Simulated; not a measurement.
# KGe64 at 2 levels of theory: results, times and hardware

The system is a supercell of composition KGe64. A run at the HSE06 level (65 atoms, 1×1×1 shifted k mesh) took 3.2 min, on one NVIDIA H100 GPU and 4 threads of an AMD EPYC 7R13 (Zen 3). Every run below took under five minutes.

Cell: 65 atoms, edges of 11.351 Å, angles of 90°, 22.50 Å³ per atom. Single point with forces, populations, fields on a grid and analysis of states, computed with an electronic-structure code. Settings: plane waves to 420 eV with PAW; a 1×1×1 shifted k mesh; spin-polarised; symmetry off. HSE06 took 3.2 min on one NVIDIA H100 GPU and 4 threads of an AMD EPYC 7R13 (Zen 3). Result: largest force 0.036 eV/Å.

At one k point in this cell, the results of HSE06 may be off.

Starting cell: 65 atoms, edges of 11.351 Å, angles of 90°, 22.50 Å³ per atom. Its atoms' positions may differ from those above. Relaxation of the atoms, run with an electronic-structure code. Further output: populations. Settings: plane waves to 420 eV with PAW; a 1×1×1 shifted k mesh; spin-polarised; symmetry off. PBEsol took 13 s on one NVIDIA H100 GPU and 4 threads of an AMD EPYC 7R13 (Zen 3). Result: gap 0.04 eV, net moment 0.73 μB.

The HSE06 run was launched with `dft run in.yaml --threads 4 --pin off --max-ram 42750MiB --runs-dir r --events-out ev --progress --plain --backend cuda --devices 0, --max-vram 37GiB`.

Times are wall-clock times, each measured once on a shared host, where other jobs can slow it. Other jobs may have used the GPU too. The times of the program are those of a development build of December 2026. With spin, its times can include a search for a lower state. Gaps lie between the cell's highest filled and lowest empty level on the k mesh. The results hold for the settings shown, and need not be converged.
